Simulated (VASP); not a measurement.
Ba2HfF6 at 2 levels of theory: results, times and hardware

The system is a crystal of composition Ba2HfF6. A run at the r²SCAN level (9 atoms, 6×6×7 k mesh) took 17 min in VASP, with 1 MPI rank on an Intel Xeon (Emerald Rapids).

Cell: 9 atoms, space group P-3m1, edges of 6.218, 6.218 and 4.860 Å, angles of 90°, 90° and 60°, 18.09 Å³ per atom. Single point with forces and stress, computed with VASP 6.6.1. Settings: plane waves to 520 eV with PAW (Ba_sv, F, Hf_pv); a 6×6×7 k mesh; no spin polarisation. r²SCAN took 17 min with 1 MPI rank on an Intel Xeon (Emerald Rapids). Result: no gap, pressure 5.0 GPa, largest force 1.960 eV/Å.

The forces show that the atoms are well away from equilibrium. The time of r²SCAN includes a first step with PBE, which took 4.6 min.

Another cell: 9 atoms, space group P-3m1, edges of 6.004, 6.004 and 4.713 Å, angles of 90°, 90° and 120°, 16.35 Å³ per atom. Single point with forces and stress, run with VASP 6.6.1. Settings: plane waves to 520 eV with PAW (Ba_sv, F, Hf_pv); a 7×7×7 k mesh; no spin polarisation. PBE took 11 min with 1 MPI rank on an AMD EPYC (Zen 5). Result: no gap, pressure 10.9 GPa, largest force 1.994 eV/Å.

The forces show that the atoms are well away from equilibrium.

Each step of the r²SCAN run was launched with:
    mpirun -np 1 vasp_std > vasp.out

Each time is the wall time of a single run on a host shared with other jobs, which makes it rough. The results hold for the settings shown, and need not be converged.
